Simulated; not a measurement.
C3H3ClN2 at 2 levels of theory: results, times and hardware

C3H3ClN2 (SMILES Clc1cc[nH]n1) has 9 atoms, and is taken here as neutral and with spin multiplicity 3, which need not be its ground state. A run at the PBE0/def2-TZVPD level (258 basis functions) finished in 42 s, on 2 threads of an Intel Xeon at 2.5 GHz (Skylake/Cascade Lake). Every run below took under a minute.

Neighbour distances include: C–Cl 1.72 Å, N–N 1.35 Å, C–N 1.34 to 1.36 Å, C–C 1.39 to 1.42 Å. Single point, run with an electronic-structure code. Settings: def2-TZVPD (258 functions); unrestricted. PBE0 took 42 s on 2 threads of an Intel Xeon at 2.5 GHz (Skylake/Cascade Lake). Result: energy −685.33030 hartree.

Another geometry was used too. Neighbour distances include: C–Cl 1.70 Å, N–N 1.33 Å, C–N 1.32 to 1.35 Å, C–C 1.37 to 1.41 Å. Single point, run with an electronic-structure code. Settings: def2-SVP (103 functions); unrestricted; no search from other starts. r²SCAN-D4 took 7.8 s on 2 threads of an Intel Xeon at 2.5 GHz (Skylake/Cascade Lake). Result: energy −685.16722 hartree.

The PBE0/def2-TZVPD run was launched with:
    dft run input.yaml --threads 2 --pin off --max-ram 5220MiB --events-out events.jsonl --progress --plain --runs-dir runs

Each time is the wall time of a single run on a host shared with other jobs, which makes it rough. The program was a development build of December 2026, and later builds may differ in speed. Unless noted, its times include a search for a lower state from other starts. Results belong to these settings; their convergence is not shown here.
